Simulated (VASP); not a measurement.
HgIn2F4: results and run times by method

The system is a crystal of composition HgIn2F4. A run at the r²SCAN level (7 atoms, 7×7×7 k mesh) took 27 min in VASP, with 1 MPI rank on an AMD EPYC (Zen 5).

Cell: 7 atoms, space group I-4, edges of 5.202, 5.202 and 6.371 Å, angles of 65.9°, 65.9° and 90°, 20.11 Å³ per atom. Single point with forces and stress, computed with VASP 6.6.1. Settings: plane waves to 660 eV with PAW (F, Hg, In_d); a 7×7×7 k mesh; no spin polarisation. r²SCAN took 27 min with 1 MPI rank on an AMD EPYC (Zen 5). Result: no gap, pressure 1.2 GPa, largest force 0.672 eV/Å.

The forces show that the atoms are well away from equilibrium. The time of r²SCAN includes a first step with PBE, which took 6.4 min.

Another cell: 7 atoms, space group I-4, edges of 5.174, 5.174 and 6.336 Å, angles of 65.9°, 65.9° and 90°, 19.78 Å³ per atom. Single point with forces, stress and fields on a grid, computed with VASP 6.6.1. Settings: plane waves to 600 eV with PAW (F, Hg, In_d); a 7×7×7 k mesh; no spin polarisation. PBE took 5.5 min with 1 MPI rank on an AMD EPYC (Zen 5). Result: no gap, pressure 4.8 GPa, largest force 0.678 eV/Å.

The forces show that the atoms are well away from equilibrium.

Each step of the r²SCAN run was launched with:
    mpirun -np 1 vasp_std > vasp.out

Times are wall-clock times, each measured once on a shared host, where other jobs can slow it. The results hold for the settings shown, and need not be converged.
